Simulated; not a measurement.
# Timings for CH3BrGeZn: r²SCAN and PBE0

CH3BrGeZn has 7 atoms, and is taken here as neutral and with spin multiplicity 3, which need not be its ground state. A run at the PBE0/def2-TZVPD level (226 basis functions) took 26 s, on 2 threads of an Intel Xeon at 2.7 GHz.

Neighbour distances: Ge–Br 2.40 Å, Zn–Ge 2.57 Å, Ge–C 2.00 Å, C–H 1.10 Å. Single point, run with an electronic-structure code. Settings: def2-TZVPD (226 functions); unrestricted. PBE0 took 26 s on 2 threads of an Intel Xeon at 2.7 GHz. Result: energy −6469.61050 hartree.

Another geometry was used too. Neighbour distances: Ge–Br 2.40 Å, Zn–Ge 2.47 Å, Ge–C 2.04 Å, C–H 1.09 Å. Single point, run with an electronic-structure code. Settings: def2-SVP (124 functions); unrestricted; no search from other starts. r²SCAN-D4 took 5.1 s on 2 threads of an Intel Xeon at 2.7 GHz. Result: energy −6469.53125 hartree.

The PBE0/def2-TZVPD run was launched with `dft run input.yaml --threads 2 --pin off --max-ram 4350MiB --events-out events.jsonl --progress --plain --runs-dir runs`.

Each time is the wall time of a single run on a host shared with other jobs, which makes it rough. The times of the program are those of a development build of December 2026. Unless noted, its times include a search for a lower state from other starts. Results belong to these settings; their convergence is not shown here.
